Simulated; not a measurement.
Timings for CH2F3Te: HF and r²SCAN

CH2F3Te (SMILES F.F[C+](F)[TeH]) has 7 atoms, and is taken here with a charge of +1 and with spin multiplicity 1. A run at the r²SCAN-D4/def2-SVP level (92 basis functions) needed 2.6 s, on 1 thread of an Intel Xeon Platinum 8259CL (Cascade Lake).

Neighbour distances: C–Te 2.01 Å, C–F 1.28 Å, Te–H 1.65 Å, F–H 0.95 Å. No bond of normal length joins CHF2Te and HF, which come within 2.61 Å. Single points, computed with an electronic-structure code. Each one ran with 1 thread of an Intel Xeon Platinum 8259CL (Cascade Lake).

Method     Basis                    Energy (hartree)  HOMO–LUMO gap (eV)  Wall time  Notes
r²SCAN-D4  def2-SVP (92 functions)  −606.20109        3.49                2.6 s      no search from other starts; core potential
HF         STO-3G (49 functions)    −6879.51958       –                   0.87 s

No cost ratio is given, since the runs differ in settings.

The r²SCAN-D4/def2-SVP run was launched with:
    dft run input.yaml --threads 1 --pin off --max-ram 2610MiB --events-out events.jsonl --progress --plain --runs-dir runs

Each time is the wall time of a single run on a host shared with other jobs, which makes it rough. The program was a development build of December 2026, and later builds may differ in speed. Unless noted, its times include a search for a lower state from other starts. The results hold for the settings shown, and need not be converged.
